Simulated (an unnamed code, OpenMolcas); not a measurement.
# What CCSD cost for AlHOCl2

AlHOCl2 has 5 atoms, and is taken here with a charge of −1 and with spin multiplicity 2. A run at the CCSD/pcseg-1 level (73 basis functions) needed 26 s in OpenMolcas, on 1 thread of an Arm Neoverse V1.

Neighbour distances: Al–Cl 2.03 Å, Al–O 1.64 Å, O–H 0.94 Å. Single point, computed with OpenMolcas 26.06. Settings: pcseg-1 (73 functions); restricted open-shell. CCSD (16 frozen orbitals) took 26 s on 1 thread of an Arm Neoverse V1. Result: energy −1236.93490 hartree.

Another geometry was used too. Neighbour distances: Al–Cl 2.04 to 2.09 Å, Al–O 2.08 Å, O–H 0.67 Å. The geometry need not be a minimum. Single point with forces, run with the unnamed code. Settings: cc-pVDZ (73 functions); unrestricted; no search from other starts; r²SCAN0 on 4 threads of an Intel Xeon Platinum 8375C (Ice Lake). Result: energy −1238.49648 hartree.

The CCSD/pcseg-1 run was launched with `pymolcas test.inp > test.log`.

Each time is the wall time of a single run on a host shared with other jobs, which makes it rough. The results hold for the settings shown, and need not be converged.
